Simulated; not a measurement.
# Timings for NaAlF4: PBE, PBE0 and more

NaAlF4 has 6 atoms, and is taken here with a charge of −1 and with spin multiplicity 2. A run at the PBE0-D4/def2-TZVPD level (238 basis functions) needed 5.0 s, on 4 threads of an Intel Xeon 6975P-C (Granite Rapids).

Neighbour distances: Na–Al 2.90 Å, Al–F 1.67 to 1.75 Å, Na–F 2.11 Å. Single points, computed with an electronic-structure code. Settings: def2-TZVPD (238 functions); unrestricted; no search from other starts. Each run used 4 threads of an Intel Xeon 6975P-C (Granite Rapids).
- PBE-D4 (started from an earlier run): 2.6 s; energy −804.08247 hartree
- r²SCAN-D4 (started from an earlier run): 4.4 s; energy −804.50007 hartree
- PBE0-D4: 5.0 s; energy −804.11690 hartree

No ratio to PBE-D4 is drawn for r²SCAN-D4 or PBE0-D4, because of different settings or a start from an earlier run. The highest filled level lies above zero in at least one run, where the extra charge is then held only by the finite basis.

The PBE0-D4 run was launched with `dft run in.yaml --threads 4 --pin off --events-out ev --progress --plain --max-ram 8704MiB`.

Each time is the wall time of a single run on a shared host, where other jobs can slow it. The program was a development build of December 2026, and later builds may differ in speed. Results belong to these settings; their convergence is not shown here.
